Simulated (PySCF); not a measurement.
# The cost of calculations on C3H16Si4

C3H16Si4 (SMILES C[SiH2]C([SiH3])[SiH2]C[SiH3]) has 23 atoms, and is taken here as neutral and with spin multiplicity 1. An NMR calculation at the PBE0/pcSseg-1 level (227 basis functions) finished in 89 s in PySCF, on 1 thread of an Arm Neoverse N1. Every run below took under five minutes.

Neighbour distances: Si–C 1.88 to 1.89 Å, Si–H 1.50 Å, C–H 1.10 to 1.11 Å. NMR calculations, computed with PySCF 2.14.0 (with in-house routines). Settings: pcSseg-1 (227 functions); density fitting. Hardware for each run: 1 thread of an Arm Neoverse N1.

| Method | Mean C shielding (ppm) | Mean H shielding (ppm) | HOMO–LUMO gap (eV) | Wall time | Notes |
| --- | --- | --- | --- | --- | --- |
| KT3 | 194.0 | 28.79 | 6.78 | 1.7 min |  |
| PBE0 | 198.2 | 28.67 | 8.70 | 89 s | continuum solvent, water |

No ratio is drawn from the two times, since the runs differ in settings.

Times are wall-clock times, each measured once on a host shared with other jobs, which makes it rough. The results hold for the settings shown, and need not be converged.
